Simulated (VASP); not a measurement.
# LiBe3: results and run times by method

The system is a crystal of composition LiBe3. A relaxation of cell and atoms at the r²SCAN level (4 atoms, 5×5×5 k mesh) finished in 2.8 min in VASP, with 1 MPI rank on an Intel Xeon. Every run below took under five minutes.

Cell: 4 atoms, space group Pm-3m, edges of 3.509 Å, angles of 90°, 10.80 Å³ per atom. Single point, computed with VASP 6.6.1. Settings: plane waves to 520 eV with PAW (Be, Li_sv); a 6×6×6 k mesh; no spin polarisation. PBEsol took 28 s with 1 MPI rank on an Intel Xeon Platinum 8259CL (Cascade Lake). Result: no gap.

Starting cell: 4 atoms, space group Pm-3m, edges of 3.670 Å, angles of 90°, 12.36 Å³ per atom. Relaxation of cell and atoms, run with VASP 6.6.1. Settings: plane waves to 830 eV with PAW (Be, Li_sv); a 5×5×5 k mesh; no spin polarisation. r²SCAN took 2.8 min with 1 MPI rank on an Intel Xeon. Result: relaxed volume 9.11 Å³/atom, no gap.

The time of r²SCAN includes a first relaxation with PBE, which took 52 s.

Each step of the r²SCAN run was launched with `mpirun -np 1 vasp_std > vasp.out`.

Times are wall-clock times, each measured once on a shared host, where other jobs can slow it. Results belong to these settings; their convergence is not shown here.
